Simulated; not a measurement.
# What PBE and CCSD(T) cost for CH5AlF2O

CH5AlF2O has 10 atoms, and is taken here as neutral and with spin multiplicity 1. A run at the CCSD(T)/def2-TZVPP level (236 basis functions) took 3.5 min, on 4 threads of an Arm Neoverse N1. Every run below took under five minutes.

Neighbour distances include: Al–F 1.66 to 1.67 Å, Al–O 1.95 Å, C–O 1.44 Å, Al–H 1.57 Å. The geometry need not be a minimum. Single points, computed with an electronic-structure code. Hardware for each run: 4 threads of an Arm Neoverse N1.

| Method | Basis | Energy (hartree) | Correlation energy (hartree) | HOMO–LUMO gap (eV) | Wall time | Notes |
| --- | --- | --- | --- | --- | --- | --- |
| BLYP-D4 | def2-TZVPP (236 functions) | −558.74175 | – | – | 2.6 s |  |
| PBE-D4 | def2-TZVPP (236 functions) | −558.31086 | – | – | 2.6 s |  |
| B97M-V | def2-TZVPP (236 functions) | −558.62642 | – | – | 13 s |  |
| r²SCAN-D4 | def2-TZVPP (236 functions) | −558.60997 | – | – | 6.0 s |  |
| HF | STO-3G (34 functions) | −549.34188 | – | – | 0.15 s |  |
| B3LYP-D4 | def2-TZVPP (236 functions) | −558.81930 | – | – | 3.4 s |  |
| PBE0-D4 | def2-TZVPP (236 functions) | −558.34302 | – | 8.42 | 3.9 s |  |
| ωB97M-V | def2-TZVPP (236 functions) | −558.66534 | – | – | 12 s |  |
| B2PLYP | def2-TZVPP (236 functions) | −558.47583 | – | – | 7.0 s | 9 frozen orbitals |
| MP2 | def2-QZVPP (448 functions) | −557.89212 | −1.09873 | – | 27 s | 9 frozen orbitals |
| RPA@PBE | def2-TZVPP (236 functions) | −558.28945 | −1.58026 | – | 7.0 s | 9 frozen orbitals |
| CCSD(T) | def2-TZVPP (236 functions) | −557.83657 | −1.06678 | – | 3.5 min | 9 frozen orbitals |

On like hardware and at like settings, B2PLYP/def2-TZVPP took about 2.7 times as long as PBE-D4/def2-TZVPP, RPA@PBE/def2-TZVPP about 2.7 times and CCSD(T)/def2-TZVPP about 81 times. No ratio to PBE-D4/def2-TZVPP is drawn for MP2/def2-QZVPP, since the runs differ in settings.

The CCSD(T)/def2-TZVPP run was launched with `dft run in.yaml --threads 4 --pin off --events-out ev --progress --plain --max-ram 9574MiB`.

Each time is the wall time of a single run on a host shared with other jobs, which makes it rough. The times of the program are those of a development build of December 2026. Unless noted, its times include a search for a lower state from other starts. Results belong to these settings; their convergence is not shown here.
